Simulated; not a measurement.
# The cost of calculations on Si4Te4

Si4Te4 has 8 atoms, and is taken here as neutral and with spin multiplicity 1. A run at the RPA@PBE/def2-SVP level (176 basis functions) needed 12 s, on 4 threads of an Arm Neoverse V2, building on an earlier run. Every run below took under a minute.

Neighbour distances: Si–Te 2.48 to 2.94 Å, Si–Si 2.42 Å. Single points, computed with an electronic-structure code. Settings: no search from other starts. Each one ran with 4 threads of an Arm Neoverse V2.
- PBE-D4 (def2-SVP, 176 functions; core potential; started from an earlier run): 4.1 s; energy −2229.28233 hartree, HOMO–LUMO gap 1.59 eV
- r²SCAN-D4 (def2-TZVP, 348 functions; core potential; started from an earlier run): 22 s; energy −2230.59876 hartree, HOMO–LUMO gap 1.77 eV
- HF (STO-3G, 144 functions): 6.0 s; energy −27331.13263 hartree, HOMO–LUMO gap 8.59 eV
- PBE0-D4 (def2-SVP, 176 functions; core potential; started from an earlier run): 8.5 s; energy −2229.43375 hartree, HOMO–LUMO gap 2.96 eV
- MP2 (def2-SVP, 176 functions; 36 frozen orbitals; core potential; started from an earlier run): 8.5 s; energy −2224.25434 hartree, correlation energy −0.84506 hartree
- RPA@PBE (def2-SVP, 176 functions; 36 frozen orbitals; core potential; started from an earlier run): 12 s; energy −2224.65355 hartree, correlation energy −1.33604 hartree

No ratio to PBE-D4/def2-SVP is drawn for the higher levels, because of different settings or a start from an earlier run.

The RPA@PBE/def2-SVP run was launched with `dft run in.yaml --threads 4 --pin off --events-out ev --progress --plain --max-ram 4787MiB`.

Times are wall-clock times, each measured once on a shared host, where other jobs can slow it. The program was a development build of December 2026, and later builds may differ in speed. The results hold for the settings shown, and need not be converged.
